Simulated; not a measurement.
# Ti2MnOs: results and run times by method

The system is a crystal of composition Ti2MnOs. A relaxation of cell and atoms at the r²SCAN level (4 atoms, 14×14×14 k mesh) took 5.9 min, on 1 thread of an Arm Neoverse V1. Every run below took under ten minutes.

Starting cell: 4 atoms, space group Fm-3m, edges of 4.312 Å, angles of 60°, 14.17 Å³ per atom. Relaxations of cell and atoms, computed with an electronic-structure code. Further output: populations. Settings: a 14×14×14 k mesh; spin-polarised. Each run used 1 thread of an Arm Neoverse V1.
- PBE (plane waves to 420 eV with PAW): 1.9 min; relaxed volume 14.12 Å³/atom, no gap, net moment 0.49 μB
- r²SCAN (plane waves to 500 eV with PAW): 5.9 min; relaxed volume 14.12 Å³/atom, no gap, net moment 0.70 μB

No cost ratio is given, since the runs differ in settings.

The r²SCAN run was launched with `dft run input.yaml --threads 1 --pin off --max-ram 2560MiB --backend cpu --events-out ev --progress --plain --runs-dir out`.

Each time is the wall time of a single run on a host shared with other jobs, which makes it rough. The times of the program are those of a development build of December 2026. With spin, its times can include a search for a lower state. Some runs may not have reached the lowest state. The results hold for the settings shown, and need not be converged.
